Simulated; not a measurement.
# How long does CCSD(T) take for CH2FMg?

CH2FMg has 5 atoms, and is taken here with a charge of −1 and with spin multiplicity 1. A run at the CCSD(T)/def2-TZVPPD level (146 basis functions) needed 28 s, on 2 threads of an Arm Neoverse V1. Every run below took under a minute.

Neighbour distances: Mg–C 2.25 Å, C–F 1.44 Å, C–H 1.11 Å. Single points, computed with an electronic-structure code. Settings: def2-TZVPPD (146 functions). Each run used 2 threads of an Arm Neoverse V1.

| Method | Energy (hartree) | Correlation energy (hartree) | HOMO–LUMO gap (eV) | Wall time | Notes |
| --- | --- | --- | --- | --- | --- |
| PBE-D4 | −338.99841 | – | – | 1.2 s |  |
| r²SCAN-D4 | −339.16842 | – | – | 2.8 s |  |
| B3LYP-D4 | −339.29984 | – | – | 1.9 s |  |
| PBE0-D4 | −339.01726 | – | 2.42 | 1.5 s |  |
| ωB97M-V | −339.20540 | – | – | 7.0 s |  |
| CCSD(T) | −338.77321 | −0.67992 | – | 28 s | 3 frozen orbitals |

On like hardware and at like settings, r²SCAN-D4 took about 2.2 times as long as PBE-D4, ωB97M-V about 5.6 times and CCSD(T) about 22 times. The highest filled level lies above zero in at least one run, where the extra charge is then held only by the finite basis.

The CCSD(T) run was launched with `dft run in.yaml --threads 2 --pin off --events-out ev --progress --plain --max-ram 4352MiB`.

Times are wall-clock times, each measured once on a host shared with other jobs, which makes it rough. The times of the program are those of a development build of December 2026. Unless noted, its times include a search for a lower state from other starts. The results hold for the settings shown, and need not be converged.
